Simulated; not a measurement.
# What PBE and PBE0 cost for Al9Sb8Cl3

Al9Sb8Cl3 has 20 atoms, and is taken here with a charge of −1 and with spin multiplicity 2. A run at the PBE0-D4/def2-SVP level (424 basis functions) finished in 12 s, on one NVIDIA H100 GPU and 2 threads of an AMD EPYC 7R13 (Zen 3).

Neighbour distances: Sb–Sb 3.16 Å, Al–Sb 2.58 to 2.99 Å, Al–Cl 2.12 to 2.45 Å, Al–Al 2.67 to 2.98 Å. Single points, computed with an electronic-structure code. Settings: def2-SVP (424 functions); unrestricted; no search from other starts; density fitting; core potential. Hardware for each run: one NVIDIA H100 GPU and 2 threads of an AMD EPYC 7R13 (Zen 3).
- PBE-D4 (started from an earlier run): 6.0 s; energy −5482.64460 hartree
- PBE0-D4: 12 s; energy −5483.03956 hartree
- ωB97M-V (started from an earlier run): 25 s; energy −5483.83870 hartree

No ratio to PBE-D4 is drawn for PBE0-D4 or ωB97M-V, because of different settings or a start from an earlier run.

The PBE0-D4 run was launched with `dft run in.yaml --threads 2 --pin off --events-out ev --progress --plain --max-ram 31744MiB --backend cuda --devices 0, --max-vram 18GiB`.

Each time is the wall time of a single run on a shared host, where other jobs can slow it. Other jobs may have used the GPU too. The times of the program are those of a development build of December 2026. The results hold for the settings shown, and need not be converged.
